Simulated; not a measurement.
C3H9O3STa: results and run times by method

C3H9O3STa has 17 atoms, and is taken here as neutral and with spin multiplicity 1. A run at the CCSD(T)/def2-SVP level (179 basis functions) needed 3.1 min, on 4 threads of an Arm Neoverse V2, building on an earlier run.

Neighbour distances: Ta–S 2.19 Å, Ta–O 1.89 Å, C–O 1.40 Å, C–H 1.10 Å. Single points, run with an electronic-structure code. Settings: no search from other starts; core potential; started from an earlier run. Hardware for each run: 4 threads of an Arm Neoverse V2.

Method      Basis                      Energy (hartree)  Correlation energy (hartree)  HOMO–LUMO gap (eV)  Dipole (D)  Wall time  Notes
PBE-D4      def2-TZVP (317 functions)  −800.46794        –                             4.47                2.35        6.5 s      also forces
r²SCAN-D4   def2-TZVP (317 functions)  −800.81819        –                             4.86                –           11 s
HSE06-D4    def2-TZVP (317 functions)  −800.43299        –                             5.63                –           9.5 s
PBE0-D4     def2-TZVP (317 functions)  −800.45898        –                             6.41                –           9.5 s
r²SCAN0-D4  def2-TZVP (317 functions)  −800.70383        –                             6.67                –           15 s
PBE-QIDH    def2-TZVP (317 functions)  −800.19828        –                             –                   –           17 s       11 frozen orbitals
MP2         def2-TZVP (317 functions)  −799.45811        −1.74347                      –                   –           12 s       11 frozen orbitals
RPA@PBE     def2-TZVP (317 functions)  −800.29076        −2.69722                      –                   –           21 s       11 frozen orbitals
CCSD(T)     def2-SVP (179 functions)   −798.65687        −1.49956                      –                   –           3.1 min    11 frozen orbitals

No ratio to PBE-D4/def2-TZVP is drawn for the higher levels, since the runs differ in settings.

The CCSD(T)/def2-SVP run was launched with:
    dft run in.yaml --threads 4 --pin off --events-out ev --progress --plain --max-ram 4787MiB

Times are wall-clock times, each measured once on a host shared with other jobs, which makes it rough. The times of the program are those of a development build of December 2026. Results belong to these settings; their convergence is not shown here.
